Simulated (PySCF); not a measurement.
# C2H4F4Si2 at 2 levels of theory: results, times and hardware

C2H4F4Si2 has 12 atoms, and is taken here as neutral and with spin multiplicity 1. An NMR calculation at the B3LYP/pcSseg-1 level (170 basis functions) finished in 23 s in PySCF, on 1 thread of an AMD EPYC 7R43 (Zen 3).

Neighbour distances: Si–Si 2.57 Å, Si–F 1.61 Å, Si–C 1.88 Å, C–H 1.10 Å. NMR calculations, computed with PySCF 2.14.0 (with in-house routines). Settings: pcSseg-1 (170 functions); density fitting. Each one ran with 1 thread of an AMD EPYC 7R43 (Zen 3).

| Method | Mean C shielding (ppm) | Mean H shielding (ppm) | HOMO–LUMO gap (eV) | Wall time | Notes |
| --- | --- | --- | --- | --- | --- |
| B3LYP | 166.6 | 30.31 | 8.13 | 23 s |  |
| PBE0 | 170.9 | 30.08 | 8.57 | 33 s | also field gradients and fields on a grid |

No ratio is drawn from the two times, since the runs differ in settings.

Times are wall-clock times, each measured once on a host shared with other jobs, which makes it rough. Results belong to these settings; their convergence is not shown here.
